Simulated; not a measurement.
# CdSi15C15 at 4 levels of theory: results, times and hardware

The system is a supercell of composition CdSi15C15 with a charge of +1 per cell. A run at the HSE06 level (31 atoms, 1×1×1 shifted k mesh) finished in 32 s, on one NVIDIA H100 GPU and 2 threads of an AMD EPYC 7R13 (Zen 3), building on an earlier run.

Cell: 31 atoms, edges of 7.586 Å, angles of 109.5°, 10.84 Å³ per atom. Single points with forces, run with an electronic-structure code. Settings: a 1×1×1 shifted k mesh; spin-polarised; total moment held. Hardware for each run: one NVIDIA H100 GPU and 2 threads of an AMD EPYC 7R13 (Zen 3).
- LDA (plane waves to 420 eV with PAW (an earlier set)): 11 s; gap 0.07 eV, largest force 0.230 eV/Å, net moment 1.00 μB
- PBE (plane waves to 550 eV with PAW (an earlier set)): 9.0 s; gap 0.13 eV, largest force 0.004 eV/Å, net moment 1.00 μB
- r²SCAN (plane waves to 500 eV with PAW (an earlier set)): 12 s; gap 0.30 eV, largest force 0.163 eV/Å, net moment 1.00 μB
- HSE06 (plane waves to 420 eV with PAW (an earlier set); started from an earlier run; also populations, field gradients and analysis of states): 32 s; largest force 0.293 eV/Å

No ratio to PBE is drawn for r²SCAN or HSE06, since the runs differ in settings. At one k point in this cell, the results of HSE06 may be off.

Each time is the wall time of a single run on a shared host, where other jobs can slow it. Other jobs may have used the GPU too. The times of the program are those of a development build of December 2026. With spin, its times can include a search for a lower state. Gaps lie between the cell's highest filled and lowest empty level on the k mesh. The 1×1×1 mesh is coarse, and a denser one would cost more. Results belong to these settings; their convergence is not shown here.
